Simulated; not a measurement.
# How long does PBE0 take for Li6?

Li6 has 6 atoms, and is taken here with a charge of −1 and with spin multiplicity 2. A run at the PBE0/def2-TZVPD level (102 basis functions) took 2.2 s, on 4 threads of an Intel Xeon Platinum 8581C (Emerald Rapids), building on an earlier run. Every run below took under ten seconds.

Neighbour distances: Li–Li 2.88 to 2.90 Å. Single points, computed with an electronic-structure code. Settings: def2-TZVPD (102 functions); unrestricted; no search from other starts; started from an earlier run. Each run used 4 threads of an Intel Xeon Platinum 8581C (Emerald Rapids).

| Method | Energy (hartree) | Wall time |
| --- | --- | --- |
| PBE | −44.99005 | 0.95 s |
| PBE0 | −45.01203 | 2.2 s |

No cost ratio is given, because of a start from an earlier run. The highest filled level lies above zero in at least one run, where the extra charge is then held only by the finite basis.

The PBE0 run was launched with `dft run in.yaml --threads 4 --pin off --events-out ev --progress --plain --max-ram 3916MiB`.

Each time is the wall time of a single run on a host shared with other jobs, which makes it rough. The times of the program are those of a development build of December 2026. Results belong to these settings; their convergence is not shown here.
